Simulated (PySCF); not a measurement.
# The cost of calculations on C9H18Si2

C9H18Si2 (SMILES C=C[Si](C=C)(C=C)[Si](C)(C)C) has 29 atoms, and is taken here as neutral and with spin multiplicity 1. An NMR calculation at the B3LYP/pcSseg-1 level (291 basis functions) took 30 s in PySCF, on 2 threads of an AMD EPYC 9R45 (Zen 5). Every run below took under a minute.

Neighbour distances: Si–Si 2.35 Å, Si–C 1.88 to 1.89 Å, C–C 1.34 Å, C–H 1.10 Å. NMR calculations, computed with PySCF 2.14.0 (with in-house routines). Settings: pcSseg-1 (291 functions); density fitting. Each run used 2 threads of an AMD EPYC 9R45 (Zen 5).

| Method | Mean C shielding (ppm) | Mean H shielding (ppm) | HOMO–LUMO gap (eV) | Wall time | Notes |
| --- | --- | --- | --- | --- | --- |
| B3LYP | 84.0 | 28.22 | 6.00 | 30 s |  |
| PBE0 | 89.1 | 28.04 | 6.36 | 51 s | also field gradients and fields on a grid |

No cost ratio is given, since the runs differ in settings.

Each time is the wall time of a single run on a host shared with other jobs, which makes it rough. Results belong to these settings; their convergence is not shown here.
